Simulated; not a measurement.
# CSSb: results and run times by method

CSSb (SMILES [S-][C]#[Sb]) has 3 atoms, and is taken here with a charge of −1 and with spin multiplicity 3, which need not be its ground state. A run at the CCSD(T)/def2-TZVPPD level (144 basis functions) took 86 s, on 1 thread of an Arm Neoverse V2.

Neighbour distances: C–Sb 2.08 Å, C–S 1.64 Å. Single points, run with an electronic-structure code. Settings: unrestricted; core potential. Each run used 1 thread of an Arm Neoverse V2.

| Method | Basis | Energy (hartree) | Correlation energy (hartree) | Wall time | Notes |
| --- | --- | --- | --- | --- | --- |
| PBE0 | def2-TZVPD (139 functions) | −676.37179 | – | 14 s | also forces |
| CCSD(T) | def2-TZVPPD (144 functions) | −675.33529 | −0.68187 | 86 s | 10 frozen orbitals |

No cost ratio is given, since the runs differ in settings.

The CCSD(T)/def2-TZVPPD run was launched with `dft run input.yaml --threads 1 --pin off --max-ram 2610MiB --events-out events.jsonl --progress --plain --runs-dir runs`.

Each time is the wall time of a single run on a shared host, where other jobs can slow it. The program was a development build of December 2026, and later builds may differ in speed. Unless noted, its times include a search for a lower state from other starts. Results belong to these settings; their convergence is not shown here.
